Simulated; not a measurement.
# The cost of calculations on C2H8NSc

C2H8NSc (SMILES [CH3][Sc]([CH3])[NH2]) has 12 atoms, and is taken here as neutral and with spin multiplicity 1. A run at the CCSD(T)/def2-TZVPP level (269 basis functions) finished in 4.2 min, on 4 threads of an Arm Neoverse V1.

Neighbour distances: Sc–N 1.98 Å, Sc–C 2.20 Å, N–H 1.01 Å, C–H 1.10 Å. Single points, computed with an electronic-structure code. Each run used 4 threads of an Arm Neoverse V1.

| Method | Basis | Energy (hartree) | Correlation energy (hartree) | HOMO–LUMO gap (eV) | Dipole (D) | Wall time | Notes |
| --- | --- | --- | --- | --- | --- | --- | --- |
| LDA | def2-TZVPP (269 functions) | −893.38061 | – | 2.71 | – | 2.2 s |  |
| BLYP-D4 | def2-TZVPP (269 functions) | −896.52494 | – | 2.63 | – | 2.9 s |  |
| B97M-V | def2-TZVPP (269 functions) | −896.35867 | – | 3.24 | – | 13 s |  |
| r²SCAN-D4 | def2-TZVPP (269 functions) | −896.44581 | – | 3.39 | 1.46 | 6.5 s | also forces |
| HSE06-D4 | def2-TZVPP (269 functions) | −896.18917 | – | 4.27 | – | 4.0 s |  |
| LC-ωPBE | def2-TZVPP (269 functions) | −896.30774 | – | 9.94 | – | 3.4 s |  |
| PBE0-D4 | def2-TZVPP (269 functions) | −896.20631 | – | 5.05 | – | 3.7 s |  |
| PBE-QIDH | def2-TZVPP (269 functions) | −896.07155 | – | – | – | 7.0 s | 8 frozen orbitals |
| MP2 | def2-QZVPP (504 functions) | −895.67254 | −0.96622 | – | – | 24 s | 8 frozen orbitals |
| RPA@PBE | def2-TZVPP (269 functions) | −896.08371 | −1.46925 | – | – | 8.0 s | 8 frozen orbitals |
| CCSD(T) | def2-TZVPP (269 functions) | −895.65672 | −0.97096 | – | – | 4.2 min | 8 frozen orbitals |

On like hardware and at like settings, PBE-QIDH/def2-TZVPP took about 3.2 times as long as LDA/def2-TZVPP, RPA@PBE/def2-TZVPP about 3.7 times and CCSD(T)/def2-TZVPP about 110 times. No ratio to LDA/def2-TZVPP is drawn for r²SCAN-D4/def2-TZVPP or MP2/def2-QZVPP, since the runs differ in settings.

The CCSD(T)/def2-TZVPP run was launched with `dft run in.yaml --threads 4 --pin off --events-out ev --progress --plain --max-ram 10444MiB`.

Each time is the wall time of a single run on a shared host, where other jobs can slow it. The program was a development build of December 2026, and later builds may differ in speed. Unless noted, its times include a search for a lower state from other starts. The results hold for the settings shown, and need not be converged.
